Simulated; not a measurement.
# Timings for LiSi2NH4: PBE, CCSD(T) and more

LiSi2NH4 has 8 atoms, and is taken here as neutral and with spin multiplicity 1. A run at the CCSD(T)/def2-TZVPP level (190 basis functions) needed 51 s, on 2 threads of an Arm Neoverse V2. Every run below took under a minute.

Neighbour distances: Si–N 1.61 to 1.82 Å, Li–Si 2.37 Å, Li–N 1.88 Å, Si–H 1.48 to 1.51 Å. Single points, computed with an electronic-structure code. Settings: def2-TZVPP (190 functions). Each one ran with 2 threads of an Arm Neoverse V2.
- PBE-D4: 3.0 s; energy −643.30160 hartree
- r²SCAN-D4: 5.0 s; energy −643.59735 hartree
- B3LYP-D4: 3.2 s; energy −643.75068 hartree
- PBE0-D4: 3.1 s; energy −643.35698 hartree, HOMO–LUMO gap 2.78 eV
- ωB97M-V: 11 s; energy −643.60674 hartree
- CCSD(T) (11 frozen orbitals): 51 s; energy −642.66403 hartree, correlation energy −0.55868 hartree

On like hardware and at like settings, r²SCAN-D4 took about 1.7 times as long as PBE-D4, ωB97M-V about 3.5 times and CCSD(T) about 17 times.

The CCSD(T) run was launched with `dft run in.yaml --threads 2 --pin off --events-out ev --progress --plain --max-ram 4352MiB`.

Times are wall-clock times, each measured once on a shared host, where other jobs can slow it. The times of the program are those of a development build of December 2026. Unless noted, its times include a search for a lower state from other starts. The results hold for the settings shown, and need not be converged.
